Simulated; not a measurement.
# Ga36AlN35H: results and run times by method

The system is a supercell of composition Ga36AlN35H. A run at the HSE06 level (73 atoms, 1×1×1 shifted k mesh) needed 72 s, on one NVIDIA H100 GPU and 4 threads of an AMD EPYC 7R13 (Zen 3), building on an earlier run. Every run below took under five minutes.

Cell: 73 atoms, edges of 9.656, 9.656 and 10.487 Å, angles of 90°, 90° and 120°, 11.60 Å³ per atom. Single points with forces, run with an electronic-structure code. Settings: spin-polarised; total moment held. Hardware for each run: one NVIDIA H100 GPU and 4 threads of an AMD EPYC 7R13 (Zen 3).

| Method | Basis | k mesh | Gap (eV) | Largest force (eV/Å) | Net moment (μB) | Wall time | Notes |
| --- | --- | --- | --- | --- | --- | --- | --- |
| PBE | PAW (an earlier set), 420 eV | 2×2×2 shifted | 0.24 | 0.226 | 1.00 | 25 s | started from an earlier run; also populations, field gradients and analysis of states |
| r²SCAN | PAW (an earlier set), 500 eV | 2×2×2 shifted | 0.51 | 0.265 | 1.00 | 15 s |  |
| HSE06 | PAW (an earlier set), 420 eV | 1×1×1 shifted | 1.33 | 0.251 | 1.00 | 72 s | started from an earlier run; also populations, field gradients and analysis of states |

No ratio to PBE is drawn for r²SCAN or HSE06, since the runs differ in settings. At one k point in this cell, the results of HSE06 may be off.

Each time is the wall time of a single run on a host shared with other jobs, which makes it rough. Other jobs may have used the GPU too. The times of the program are those of a development build of December 2026. With spin, its times can include a search for a lower state. Gaps lie between the cell's highest filled and lowest empty level on the k mesh. The 1×1×1 mesh is coarse, and a denser one would cost more. Results belong to these settings; their convergence is not shown here.
